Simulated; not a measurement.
The cost of calculations on AlNH5O2

AlNH5O2 (SMILES [OH][AlH-]1[NH2+][OH+]1) has 9 atoms, and is taken here with a charge of +1 and with spin multiplicity 1. A run at the r²SCAN-D4/def2-SVP level (85 basis functions) took 0.60 s, on 2 threads of an Intel Xeon 6975P-C (Granite Rapids). Every run below took under ten seconds.

Neighbour distances include: Al–O 1.62 to 1.94 Å, Al–N 2.08 Å, N–O 1.42 Å, Al–H 1.48 Å. Single points, run with an electronic-structure code. Each one ran with 2 threads of an Intel Xeon 6975P-C (Granite Rapids).

Method     Basis                    Energy (hartree)  HOMO–LUMO gap (eV)  Wall time  Notes
r²SCAN-D4  def2-SVP (85 functions)  −450.02971        6.32                0.60 s     no search from other starts
HF         STO-3G (29 functions)    −443.21768        –                   0.08 s

No ratio is drawn from the two times, since the runs differ in settings.

The r²SCAN-D4/def2-SVP run was launched with:
    dft run input.yaml --threads 2 --pin off --max-ram 4350MiB --events-out events.jsonl --progress --plain --runs-dir runs

Times are wall-clock times, each measured once on a host shared with other jobs, which makes it rough. The times of the program are those of a development build of December 2026. Unless noted, its times include a search for a lower state from other starts. Results belong to these settings; their convergence is not shown here.
